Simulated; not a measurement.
# How long does HSE06 take for Ga46SnN48?

The system is a supercell of composition Ga46SnN48 with a charge of −1 per cell. A run at the HSE06 level (95 atoms, 1×1×1 shifted k mesh) needed 78 s, on one NVIDIA H100 GPU and 11 threads of an AMD EPYC 7R13 (Zen 3).

Cell: 95 atoms, edges of 9.548, 11.025 and 10.371 Å, angles of 90°, 11.49 Å³ per atom. Single point with forces, populations and analysis of states, run with an electronic-structure code. Settings: plane waves to 420 eV with PAW; a 1×1×1 shifted k mesh; spin-polarised; symmetry off. HSE06 took 78 s on one NVIDIA H100 GPU and 11 threads of an AMD EPYC 7R13 (Zen 3). Result: gap 0.79 eV, largest force 0.932 eV/Å, net moment 1.00 μB.

The forces show that the atoms are well away from equilibrium.

Starting cell: 95 atoms, edges of 9.548, 11.025 and 10.371 Å, angles of 90°, 11.49 Å³ per atom. Its atoms' positions may differ from those above. Relaxation of the atoms, computed with an electronic-structure code. Further output: populations. Settings: plane waves to 420 eV with PAW; a 1×1×1 shifted k mesh; spin-polarised; symmetry off. PBEsol took 10 s on one NVIDIA H100 GPU and 11 threads of an AMD EPYC 7R13 (Zen 3). Result: gap 0.19 eV, net moment 1.00 μB.

The HSE06 run was launched with `dft run in.yaml --threads 11 --pin off --max-ram 112100MiB --runs-dir r --events-out ev --progress --plain --backend cuda --devices 0, --max-vram 75GiB`.

Times are wall-clock times, each measured once on a host shared with other jobs, which makes it rough. Other jobs may have used the GPU too. The times of the program are those of a development build of December 2026. With spin, its times can include a search for a lower state. Gaps lie between the cell's highest filled and lowest empty level on the k mesh. The results hold for the settings shown, and need not be converged.
